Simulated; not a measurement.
# What PBE and CCSD(T) cost for C2H10N2Si

C2H10N2Si (SMILES C[SiH](N)CN) has 15 atoms, and is taken here as neutral and with spin multiplicity 1. A run at the CCSD(T)/def2-TZVPP level (306 basis functions) finished in 16 min, on 4 threads of an Arm Neoverse V1.

Neighbour distances include: Si–N 1.73 Å, Si–C 1.86 to 1.88 Å, C–N 1.46 Å, Si–H 1.50 Å. Single points, run with an electronic-structure code. Each one ran with 4 threads of an Arm Neoverse V1.

| Method | Basis | Energy (hartree) | Correlation energy (hartree) | HOMO–LUMO gap (eV) | Dipole (D) | Wall time | Notes |
| --- | --- | --- | --- | --- | --- | --- | --- |
| PBE-D4 | def2-TZVPP (306 functions) | −480.96151 | – | 5.06 | 1.41 | 3.6 s | also forces |
| r²SCAN-D4 | def2-TZVPP (306 functions) | −481.21901 | – | 6.03 | 1.43 | 7.0 s | also forces |
| B3LYP-D4 | def2-TZVPP (306 functions) | −481.40525 | – | 6.79 | 1.44 | 7.5 s | also forces |
| PBE0-D4 | def2-TZVPP (306 functions) | −481.01501 | – | 7.35 | – | 4.3 s |  |
| ωB97X-V | def2-TZVPP (306 functions) | −481.25486 | – | 11.69 | – | 11 s |  |
| B2PLYP | def2-TZVPP (306 functions) | −481.06807 | – | – | – | 8.5 s | 9 frozen orbitals |
| MP2 | def2-QZVPP (598 functions) | −480.51263 | −0.97607 | – | – | 36 s | 9 frozen orbitals |
| CCSD(T) | def2-TZVPP (306 functions) | −480.52057 | −1.00274 | – | – | 16 min | 9 frozen orbitals |

With matching settings and hardware, r²SCAN-D4/def2-TZVPP took about 1.9 times as long as PBE-D4/def2-TZVPP, and B3LYP-D4/def2-TZVPP about 2.1 times. No ratio to PBE-D4/def2-TZVPP is drawn for the other higher levels, since the runs differ in settings.

The CCSD(T)/def2-TZVPP run was launched with `dft run in.yaml --threads 4 --pin off --events-out ev --progress --plain --max-ram 10444MiB`.

Each time is the wall time of a single run on a shared host, where other jobs can slow it. The program was a development build of December 2026, and later builds may differ in speed. Unless noted, its times include a search for a lower state from other starts. Results belong to these settings; their convergence is not shown here.
